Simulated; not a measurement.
# What HF and r²SCAN cost for AlBSiHO

AlBSiHO (SMILES B1[O][Al][Si]1) has 5 atoms, and is taken here as neutral and with spin multiplicity 2. A run at the r²SCAN-D4/def2-SVP level (69 basis functions) finished in 4.2 s, on 1 thread of an Intel Xeon at 2.7 GHz.

Neighbour distances include: Al–Si 2.54 Å, Al–O 1.70 Å, B–Si 1.94 Å, B–O 1.37 Å. Single points, computed with an electronic-structure code. Settings: unrestricted. Each one ran with 1 thread of an Intel Xeon at 2.7 GHz.

| Method | Basis | Energy (hartree) | Wall time | Notes |
| --- | --- | --- | --- | --- |
| r²SCAN-D4 | def2-SVP (69 functions) | −632.21019 | 4.2 s | no search from other starts |
| HF | STO-3G (29 functions) | −623.35213 | 1.1 s |  |

No ratio is drawn from the two times, since the runs differ in settings. ⟨S²⟩ of the unrestricted determinant reaches 0.97, against 0.75 for a pure spin state.

The r²SCAN-D4/def2-SVP run was launched with `dft run input.yaml --threads 1 --pin off --max-ram 2610MiB --events-out events.jsonl --progress --plain --runs-dir runs`.

Times are wall-clock times, each measured once on a shared host, where other jobs can slow it. The program was a development build of December 2026, and later builds may differ in speed. Unless noted, its times include a search for a lower state from other starts. Results belong to these settings; their convergence is not shown here.
